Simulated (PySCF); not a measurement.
# How long does PBE0 take for C6H6FN?

C6H6FN (SMILES Nc1cccc(F)c1) has 14 atoms, and is taken here as neutral and with spin multiplicity 1. An NMR calculation at the PBE0/pcSseg-2 level (372 basis functions) finished in 54 s in PySCF, on 1 thread of an Arm Neoverse V2.

Neighbour distances include: C–F 1.34 Å, C–N 1.38 Å, C–C 1.38 to 1.40 Å, N–H 1.01 Å. NMR calculations, computed with PySCF 2.14.0 (with in-house routines). Settings: pcSseg-2 (372 functions); density fitting. Hardware for each run: 1 thread of an Arm Neoverse V2.

| Method | Mean C shielding (ppm) | Mean H shielding (ppm) | HOMO–LUMO gap (eV) | Wall time | Notes |
| --- | --- | --- | --- | --- | --- |
| KT3 | 58.8 | 26.18 | 4.16 | 73 s |  |
| B97-2 | 52.5 | 26.04 | 5.72 | 52 s |  |
| PBE0 | 50.5 | 25.88 | 5.99 | 54 s | also field gradients |
| ωB97X-D | 48.8 | 25.98 | 9.45 | 68 s |  |

At the same numerical settings on the same kind of machine, ωB97X-D took about as long as KT3. No ratio to KT3 is drawn for PBE0, since the runs differ in settings.

Times are wall-clock times, each measured once on a host shared with other jobs, which makes it rough. The results hold for the settings shown, and need not be converged.
